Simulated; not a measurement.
Timings for AsHF: PBE, CCSD(T) and more

AsHF has 3 atoms, and is taken here with a charge of +1 and with spin multiplicity 1. A run at the CCSD(T)/def2-QZVPP level (176 basis functions) took 23 s, on 1 thread of an Arm Neoverse V1. Every run below took under a minute.

Neighbour distances: As–F 1.75 Å, As–H 1.54 Å. Single points, computed with an electronic-structure code.

Method         Basis                       Energy (hartree)  Correlation energy (hartree)  HOMO–LUMO gap (eV)  Wall time  Hardware                   Notes
PBE            cc-pVDZ (46 functions)      −2335.50209       –                             2.20                0.49 s     1 thread, Arm Neoverse V2
r²SCAN         cc-pVDZ (46 functions)      −2335.86962       –                             –                   1.5 s      1 thread, Arm Neoverse V2  also forces
HF             cc-pVDZ (46 functions)      −2333.84813       –                             –                   1.0 s      1 thread, Arm Neoverse V2  unrestricted
B3LYP          cc-pVDZ (46 functions)      −2335.96942       –                             –                   0.86 s     1 thread, Arm Neoverse V2
r²SCAN0        cc-pVDZ (46 functions)      −2335.83666       –                             –                   1.7 s      1 thread, Arm Neoverse V2
r²SCANh        cc-pVDZ (46 functions)      −2335.85601       –                             –                   1.5 s      1 thread, Arm Neoverse V2
B2PLYP         cc-pVDZ (46 functions)      −2335.43965       –                             –                   1.1 s      1 thread, Arm Neoverse V2  15 frozen orbitals
RPA@PBE        cc-pVDZ (46 functions)      −2334.27366       −0.46410                      –                   1.1 s      1 thread, Arm Neoverse V2  15 frozen orbitals
MRCISD+Q(2,3)  STO-3G (24 functions)       −2307.72698       –                             –                   0.48 s     1 thread, Arm Neoverse V2
CCSD(T)        cc-pVDZ (46 functions)      −2334.15716       −0.30902                      –                   2.8 s      1 thread, Arm Neoverse V2  15 frozen orbitals; also forces
CCSD(T)        def2-QZVPP (176 functions)  −2334.40336       −0.42394                      –                   23 s       1 thread, Arm Neoverse V1  15 frozen orbitals
BCCD(T)        cc-pVDZ (46 functions)      −2334.15743       −0.30930                      –                   0.82 s     1 thread, Arm Neoverse V2  15 frozen orbitals
CCSDT(Q)       cc-pVDZ (46 functions)      −2334.15903       −0.31089                      –                   3.2 s      1 thread, Arm Neoverse V2  15 frozen orbitals

At the same numerical settings on the same kind of machine, B2PLYP/cc-pVDZ took about 0.68 times as long as r²SCAN0/cc-pVDZ, RPA@PBE/cc-pVDZ about 0.63 times and CCSDT(Q)/cc-pVDZ about 1.9 times. A ratio under one can come from fewer iterations or a quieter host. No ratio to r²SCAN0/cc-pVDZ is drawn for the other higher levels, because of different hardware or settings or a very short run. CCSDT(Q)/cc-pVDZ lies 1.87 millihartree below CCSD(T)/cc-pVDZ.

The CCSD(T)/def2-QZVPP run was launched with:
    dft run in.yaml --threads 1 --pin off --events-out ev --progress --plain --max-ram 2393MiB

Times are wall-clock times, each measured once on a host shared with other jobs, which makes it rough. The times of the program are those of a development build of December 2026. Unless noted, its times include a search for a lower state from other starts. Results belong to these settings; their convergence is not shown here.
